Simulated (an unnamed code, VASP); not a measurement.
Timings for BeRu: PBE and HSE06

The system is a crystal of composition BeRu. A run at the HSE06 level (2 atoms, 4×4×4 k mesh) finished in 3.0 min in VASP, with 1 MPI rank on an Intel Xeon Platinum 8375C (Ice Lake).

Starting cell: 2 atoms, space group Pm-3m, edges of 2.787 Å, angles of 90°, 10.83 Å³ per atom. Relaxation of cell and atoms, run with the unnamed code. Settings: plane waves to 420 eV with PAW; a 20×20×20 k mesh; no spin polarisation; PBE. Result: relaxed volume 10.79 Å³/atom, no gap.

Another cell: 2 atoms, space group Pm-3m, edges of 2.702 Å, angles of 90°, 9.86 Å³ per atom. Single point, run with VASP 6.6.1. Settings: plane waves to 520 eV with PAW (Be, Ru_pv); a 4×4×4 k mesh; no spin polarisation. HSE06 took 3.0 min with 1 MPI rank on an Intel Xeon Platinum 8375C (Ice Lake). Result: no gap, pressure 14.1 GPa.

The time of HSE06 includes a first step with PBE, which took 5.1 s.

Each step of the HSE06 run was launched with:
    mpirun -np 1 vasp_std > vasp.out

Each time is the wall time of a single run on a host shared with other jobs, which makes it rough. The unnamed code was a development build of December 2026. The 4×4×4 mesh is coarse, and a denser one would cost more. The results hold for the settings shown, and need not be converged.
